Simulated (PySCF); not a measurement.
# Timings for C6H5F: BLYP, PBE0 and more

C6H5F (SMILES C=CC#CC=CF) has 12 atoms, and is taken here as neutral and with spin multiplicity 1. An NMR calculation at the PBE0/pcSseg-1 level (144 basis functions) took 10 s in PySCF, on 1 thread of an Arm Neoverse V1. Every run below took under a minute.

Neighbour distances: C–F 1.32 Å, C–C 1.22 to 1.42 Å, C–H 1.09 to 1.10 Å. NMR calculations, computed with PySCF 2.14.0 (with in-house routines). Settings: pcSseg-1 (144 functions); density fitting. Each run used 1 thread of an Arm Neoverse V1.

| Method | Mean C shielding (ppm) | Mean H shielding (ppm) | HOMO–LUMO gap (eV) | Wall time |
| --- | --- | --- | --- | --- |
| BLYP | 56.0 | 25.57 | 3.17 | 17 s |
| KT3 | 72.1 | 25.60 | 3.22 | 16 s |
| B97-2 | 66.3 | 25.49 | 4.72 | 10 s |
| BHandHLYP | 63.8 | 25.56 | 6.84 | 10 s |
| PBE0 | 64.1 | 25.32 | 4.99 | 10 s |

At the same numerical settings on the same kind of machine, PBE0 took about 0.59 times as long as BLYP. A ratio under one can come from fewer iterations or a quieter host.

Times are wall-clock times, each measured once on a host shared with other jobs, which makes it rough. Results belong to these settings; their convergence is not shown here.
